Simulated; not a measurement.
# How long does HSE06 take for Sr12NO11?

The system is a supercell of composition Sr12NO11 with a charge of +1 per cell. A run at the HSE06 level (24 atoms, 1×1×1 shifted k mesh) finished in 25 s, on one NVIDIA H100 GPU and 4 threads of an AMD EPYC 7R13 (Zen 3).

Cell: 24 atoms, edges of 7.245, 7.245 and 10.867 Å, angles of 60°, 16.80 Å³ per atom. Single points with forces, populations and analysis of states, run with an electronic-structure code. Settings: a 1×1×1 shifted k mesh; spin-polarised; symmetry off.

| Method | Basis | Gap (eV) | Largest force (eV/Å) | Net moment (μB) | Wall time | Hardware |
| --- | --- | --- | --- | --- | --- | --- |
| r²SCAN | PAW, 500 eV | 0.64 | 0.251 | 2.00 | 41 s | 4 threads, AMD EPYC 7R13 (Zen 3) |
| HSE06 | PAW, 420 eV | 1.71 | 0.465 | 2.00 | 25 s | 1 × NVIDIA H100 + 4 threads, AMD EPYC 7R13 (Zen 3) |

No cost ratio is given, since the runs differ in hardware and settings.

The HSE06 run was launched with `dft run in.yaml --threads 4 --pin off --max-ram 61750MiB --runs-dir r --events-out ev --progress --plain --backend cuda --devices 0, --max-vram 37GiB`.

Each time is the wall time of a single run on a host shared with other jobs, which makes it rough. Other jobs may have used the GPU too. The times of the program are those of a development build of December 2026. With spin, its times can include a search for a lower state. Gaps lie between the cell's highest filled and lowest empty level on the k mesh. The 1×1×1 mesh is coarse, and a denser one would cost more. The results hold for the settings shown, and need not be converged.
